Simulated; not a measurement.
# AlSnSiH4: results and run times by method

AlSnSiH4 (SMILES [AlH][Sn][SiH3]) has 7 atoms, and is taken here as neutral and with spin multiplicity 2. A run at the CCSD(T)/def2-SVP level (82 basis functions) needed 19 s, on 1 thread of an Intel Xeon Platinum 8488C (Sapphire Rapids).

Neighbour distances: Sn–Si 2.77 Å, Al–Sn 2.62 Å, Si–H 1.50 to 1.53 Å, Al–H 1.61 Å. Single points, computed with an electronic-structure code. Settings: unrestricted; core potential. Each one ran with 1 thread of an Intel Xeon Platinum 8488C (Sapphire Rapids).

| Method | Basis | Energy (hartree) | Correlation energy (hartree) | Dipole (D) | Wall time | Notes |
| --- | --- | --- | --- | --- | --- | --- |
| PBE0 | def2-TZVPD (178 functions) | −748.38254 | – | 1.25 | 23 s | also forces |
| MP2 | def2-TZVPP (190 functions) | −747.02717 | −0.51127 | – | 17 s | 14 frozen orbitals |
| CCSD(T) | def2-SVP (82 functions) | −746.63397 | −0.31344 | – | 19 s | 14 frozen orbitals |

No ratio to PBE0/def2-TZVPD is drawn for MP2/def2-TZVPP or CCSD(T)/def2-SVP, since the runs differ in settings.

Another geometry was used too. Neighbour distances: Sn–Si 2.61 Å, Al–Sn 2.50 Å, Si–H 1.47 Å, Al–H 1.60 Å. Single point, run with an electronic-structure code. Settings: def2-SVP (82 functions); unrestricted; no search from other starts; core potential. r²SCAN-D4 took 5.7 s on 1 thread of an Intel Xeon Platinum 8488C (Sapphire Rapids). Result: energy −748.44050 hartree.

The CCSD(T)/def2-SVP run was launched with `dft run input.yaml --threads 1 --pin off --max-ram 2610MiB --events-out events.jsonl --progress --plain --runs-dir runs`.

Each time is the wall time of a single run on a host shared with other jobs, which makes it rough. The program was a development build of December 2026, and later builds may differ in speed. Unless noted, its times include a search for a lower state from other starts. The results hold for the settings shown, and need not be converged.
